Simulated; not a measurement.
# How long does CCSD(T) take for C6H13N?

C6H13N (SMILES CC1(N)CCCC1) has 20 atoms, and is taken here as neutral and with spin multiplicity 1. A run at the CCSD(T)/def2-SVP level (163 basis functions) finished in 2.7 min, on 2 threads of an Intel Xeon at 2.5 GHz (Skylake/Cascade Lake). Every run below took under five minutes.

Neighbour distances: C–N 1.45 Å, C–C 1.53 to 1.55 Å, N–H 1.02 Å, C–H 1.10 Å. Single points, run with an electronic-structure code. Each run used 2 threads of an Intel Xeon at 2.5 GHz (Skylake/Cascade Lake).

| Method | Basis | Energy (hartree) | Correlation energy (hartree) | Wall time | Notes |
| --- | --- | --- | --- | --- | --- |
| MP2 | def2-TZVPP (399 functions) | −290.58820 | −1.25734 | 57 s | 7 frozen orbitals |
| CCSD(T) | def2-SVP (163 functions) | −290.16013 | −1.14519 | 2.7 min | 7 frozen orbitals |

No ratio is drawn from the two times, since the runs differ in settings.

Another geometry was used too. Neighbour distances: C–N 1.45 Å, C–C 1.53 to 1.54 Å, N–H 1.01 Å, C–H 1.09 Å. Single point, run with an electronic-structure code. Settings: def2-SVP (163 functions); no search from other starts. r²SCAN-D4 took 7.8 s on 2 threads of an Intel Xeon at 2.5 GHz (Skylake/Cascade Lake). Result: energy −290.82739 hartree, HOMO–LUMO gap 6.42 eV.

The CCSD(T)/def2-SVP run was launched with `dft run input.yaml --threads 2 --pin off --max-ram 5220MiB --events-out events.jsonl --progress --plain --runs-dir runs`.

Times are wall-clock times, each measured once on a host shared with other jobs, which makes it rough. The times of the program are those of a development build of December 2026. Unless noted, its times include a search for a lower state from other starts. The results hold for the settings shown, and need not be converged.
